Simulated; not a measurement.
# C4H8GaN at 2 levels of theory: results, times and hardware

C4H8GaN has 14 atoms, and is taken here as neutral and with spin multiplicity 1. A run at the r²SCAN-D4/def2-SVP level (142 basis functions) finished in 2.4 s, on 4 threads of an Arm Neoverse V1. Every run below took under ten seconds.

Neighbour distances: Ga–N 1.95 Å, C–N 1.38 to 1.48 Å, C–C 1.33 to 1.54 Å, C–H 1.07 to 1.10 Å. No bond of normal length joins C4H6GaN, H and H, which come within 0.81 Å. Single points, computed with an electronic-structure code. Each one ran with 4 threads of an Arm Neoverse V1.

| Method | Basis | Energy (hartree) | Wall time | Notes |
| --- | --- | --- | --- | --- |
| r²SCAN-D4 | def2-SVP (142 functions) | −2136.25589 | 2.4 s | no search from other starts |
| HF | STO-3G (51 functions) | −2108.79289 | 0.99 s |  |

No ratio is drawn from the two times, since the runs differ in settings.

The r²SCAN-D4/def2-SVP run was launched with `dft run input.yaml --threads 4 --pin off --max-ram 7830MiB --events-out events.jsonl --progress --plain --runs-dir runs`.

Times are wall-clock times, each measured once on a shared host, where other jobs can slow it. The program was a development build of December 2026, and later builds may differ in speed. Unless noted, its times include a search for a lower state from other starts. The results hold for the settings shown, and need not be converged.
